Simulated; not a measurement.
# The cost of calculations on Si3NH7

Si3NH7 has 11 atoms, and is taken here with a charge of +1 and with spin multiplicity 2. A run at the CCSD(T)/def2-TZVPP level (255 basis functions) finished in 19 s, on one NVIDIA H100 GPU and 2 threads of an AMD EPYC 7R13 (Zen 3). Every run below took under a minute.

Neighbour distances: Si–N 1.73 to 1.75 Å, Si–H 1.48 to 1.54 Å. Single points, run with an electronic-structure code. Settings: unrestricted.

| Method | Basis | Energy (hartree) | Correlation energy (hartree) | Wall time | Hardware | Notes |
| --- | --- | --- | --- | --- | --- | --- |
| PBE-D4 | def2-TZVPP (255 functions) | −926.66432 | – | 18 s | 2 threads, AMD EPYC 7R13 (Zen 3) |  |
| r²SCAN-D4 | def2-TZVPP (255 functions) | −927.07296 | – | 21 s | 2 threads, AMD EPYC 7R13 (Zen 3) |  |
| B3LYP-D4 | def2-TZVPP (255 functions) | −927.26909 | – | 20 s | 2 threads, AMD EPYC 7R13 (Zen 3) |  |
| PBE0-D4 | def2-TZVPP (255 functions) | −926.75225 | – | 17 s | 2 threads, AMD EPYC 7R13 (Zen 3) |  |
| ωB97M-V | def2-TZVPP (255 functions) | −927.08465 | – | 41 s | 2 threads, AMD EPYC 7R13 (Zen 3) |  |
| B2PLYP | def2-TZVPP (255 functions) | −926.77561 | – | 25 s | 2 threads, AMD EPYC 7R13 (Zen 3) | 16 frozen orbitals |
| MP2 | def2-QZVPP (477 functions) | −925.72039 | −0.57724 | 11 s | 1 × NVIDIA H100 + 2 threads, AMD EPYC 7R13 (Zen 3) | 16 frozen orbitals |
| CCSD(T) | def2-TZVPP (255 functions) | −925.73214 | −0.61954 | 19 s | 1 × NVIDIA H100 + 2 threads, AMD EPYC 7R13 (Zen 3) | 16 frozen orbitals |

No ratio to PBE-D4/def2-TZVPP is drawn for the higher levels, because of different hardware or settings or searches for a lower state.

The CCSD(T)/def2-TZVPP run was launched with `dft run in.yaml --threads 2 --pin off --events-out ev --progress --plain --max-ram 32768MiB --backend cuda --devices 0, --max-vram 18GiB`.

Each time is the wall time of a single run on a shared host, where other jobs can slow it. Other jobs may have used the GPU too. The times of the program are those of a development build of December 2026. Unless noted, its times include a search for a lower state from other starts. The results hold for the settings shown, and need not be converged.
